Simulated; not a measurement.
Timings for C4H8O: LDA, CCSD(T) and more

C4H8O (SMILES CCC=CO) has 13 atoms, and is taken here as neutral and with spin multiplicity 1. A run at the CCSD(T)/def2-TZVPP level (267 basis functions) needed 4.0 min, on 4 threads of an Arm Neoverse V1. Every run below took under five minutes.

Neighbour distances: C–O 1.36 Å, C–C 1.33 to 1.52 Å, O–H 0.96 Å, C–H 1.08 to 1.10 Å. Single points, run with an electronic-structure code. Each one ran with 4 threads of an Arm Neoverse V1.

Method        Basis                       Energy (hartree)  Correlation energy (hartree)  HOMO–LUMO gap (eV)  Dipole (D)  Wall time  Notes
LDA           def2-TZVPP (267 functions)  −230.51025        –                             5.16                –           1.9 s
revPBE-D4     def2-TZVPP (267 functions)  −232.49026        –                             5.25                –           2.4 s
B97M-V        def2-TZVPP (267 functions)  −232.51477        –                             5.79                –           9.5 s
r²SCAN-D4     def2-TZVPP (267 functions)  −232.39884        –                             5.68                1.21        5.5 s      also forces
CAM-B3LYP-D4  def2-TZVPP (267 functions)  −232.42451        –                             9.70                –           3.4 s
HSE06-D4      def2-TZVPP (267 functions)  −232.25166        –                             6.67                –           3.1 s
PBE0-D4       def2-TZVPP (267 functions)  −232.26530        –                             7.45                –           3.0 s
B2PLYP        def2-TZVPP (267 functions)  −232.33448        –                             –                   –           6.0 s      5 frozen orbitals
MP2           def2-QZVPP (525 functions)  −232.04910        −0.97863                      –                   –           31 s       5 frozen orbitals
RPA@PBE       def2-TZVPP (267 functions)  −232.50445        −1.49518                      –                   –           6.0 s      5 frozen orbitals
CCSD(T)       def2-TZVPP (267 functions)  −232.05592        −0.99626                      –                   –           4.0 min    5 frozen orbitals

With matching settings and hardware, B2PLYP/def2-TZVPP took about 3.2 times as long as LDA/def2-TZVPP, RPA@PBE/def2-TZVPP about 3.2 times and CCSD(T)/def2-TZVPP about 130 times. No ratio to LDA/def2-TZVPP is drawn for r²SCAN-D4/def2-TZVPP or MP2/def2-QZVPP, since the runs differ in settings.

The CCSD(T)/def2-TZVPP run was launched with:
    dft run in.yaml --threads 4 --pin off --events-out ev --progress --plain --max-ram 10444MiB

Each time is the wall time of a single run on a shared host, where other jobs can slow it. The times of the program are those of a development build of December 2026. Unless noted, its times include a search for a lower state from other starts. The results hold for the settings shown, and need not be converged.
